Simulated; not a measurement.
# What PBE and CCSD(T) cost for CH10Si2

CH10Si2 has 13 atoms, and is taken here as neutral and with spin multiplicity 1. A run at the CCSD(T)/def2-TZVPP level (255 basis functions) took 46 s, on 4 threads of an Intel Xeon Platinum 8488C (Sapphire Rapids). Every run below took under a minute.

Neighbour distances: Si–Si 2.33 Å, Si–C 2.17 Å, Si–H 1.49 to 1.74 Å, C–H 1.09 to 1.10 Å. The geometry comes from a search for a transition state. Single points, run with an electronic-structure code. Hardware for each run: 4 threads of an Intel Xeon Platinum 8488C (Sapphire Rapids).

| Method | Basis | Energy (hartree) | Correlation energy (hartree) | HOMO–LUMO gap (eV) | Wall time | Notes |
| --- | --- | --- | --- | --- | --- | --- |
| BLYP-D4 | def2-TZVPP (255 functions) | −622.96420 | – | – | 2.2 s |  |
| PBE-D4 | def2-TZVPP (255 functions) | −622.63350 | – | – | 1.7 s |  |
| B97M-V | def2-TZVPP (255 functions) | −622.85470 | – | – | 6.5 s |  |
| r²SCAN-D4 | def2-TZVPP (255 functions) | −622.91720 | – | – | 3.2 s |  |
| HF | STO-3G (33 functions) | −614.14724 | – | – | 0.15 s |  |
| B3LYP-D4 | def2-TZVPP (255 functions) | −623.06664 | – | – | 2.2 s |  |
| PBE0-D4 | def2-TZVPP (255 functions) | −622.70233 | – | 5.76 | 3.2 s |  |
| ωB97M-V | def2-TZVPP (255 functions) | −622.89067 | – | – | 6.0 s |  |
| PBE-QIDH | def2-TZVPP (255 functions) | −622.51529 | – | – | 4.5 s | 11 frozen orbitals |
| MP2 | def2-QZVPP (497 functions) | −621.96860 | −0.52766 | – | 16 s | 11 frozen orbitals |
| RPA@PBE | def2-TZVPP (255 functions) | −622.32339 | −0.95274 | – | 3.8 s | 11 frozen orbitals |
| CCSD(T) | def2-TZVPP (255 functions) | −622.00011 | −0.57996 | – | 46 s | 11 frozen orbitals |

On like hardware and at like settings, PBE-QIDH/def2-TZVPP took about 2.6 times as long as PBE-D4/def2-TZVPP, RPA@PBE/def2-TZVPP about 2.2 times and CCSD(T)/def2-TZVPP about 27 times. No ratio to PBE-D4/def2-TZVPP is drawn for MP2/def2-QZVPP, since the runs differ in settings.

The CCSD(T)/def2-TZVPP run was launched with `dft run in.yaml --threads 4 --pin off --events-out ev --progress --plain --max-ram 9574MiB`.

Times are wall-clock times, each measured once on a host shared with other jobs, which makes it rough. The program was a development build of December 2026, and later builds may differ in speed. Unless noted, its times include a search for a lower state from other starts. The results hold for the settings shown, and need not be converged.
